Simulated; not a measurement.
# How long does HSE06 take for In32HO47?

The system is a supercell of composition In32HO47. A run at the HSE06 level (80 atoms, 1×1×1 k mesh) needed 47 s, on one NVIDIA H100 GPU and 4 threads of an AMD EPYC 7R13 (Zen 3), building on an earlier run. Every run below took under a minute.

Cell: 80 atoms, edges of 10.289 Å, angles of 90°, 13.61 Å³ per atom. Single points with forces, run with an electronic-structure code. Settings: spin-polarised; total moment held. Each one ran with one NVIDIA H100 GPU and 4 threads of an AMD EPYC 7R13 (Zen 3).
- PBE (plane waves to 420 eV with PAW (an earlier set); 2×2×2 shifted mesh; started from an earlier run; also populations, field gradients and analysis of states): 22 s; no gap, largest force 0.195 eV/Å, net moment 1.00 μB
- r²SCAN (plane waves to 500 eV with PAW (an earlier set); 1×1×1 mesh): 3.6 s; gap 0.06 eV, largest force 0.137 eV/Å, net moment 1.00 μB
- HSE06 (plane waves to 420 eV with PAW (an earlier set); 1×1×1 mesh; started from an earlier run; also populations, field gradients and analysis of states): 47 s; gap 0.26 eV, largest force 0.219 eV/Å, net moment 1.00 μB

No ratio to PBE is drawn for r²SCAN or HSE06, since the runs differ in settings. At one k point in this cell, the results of HSE06 may be off.

Times are wall-clock times, each measured once on a host shared with other jobs, which makes it rough. Other jobs may have used the GPU too. The program was a development build of December 2026, and later builds may differ in speed. With spin, its times can include a search for a lower state. Gaps lie between the cell's highest filled and lowest empty level on the k mesh. Results belong to these settings; their convergence is not shown here.
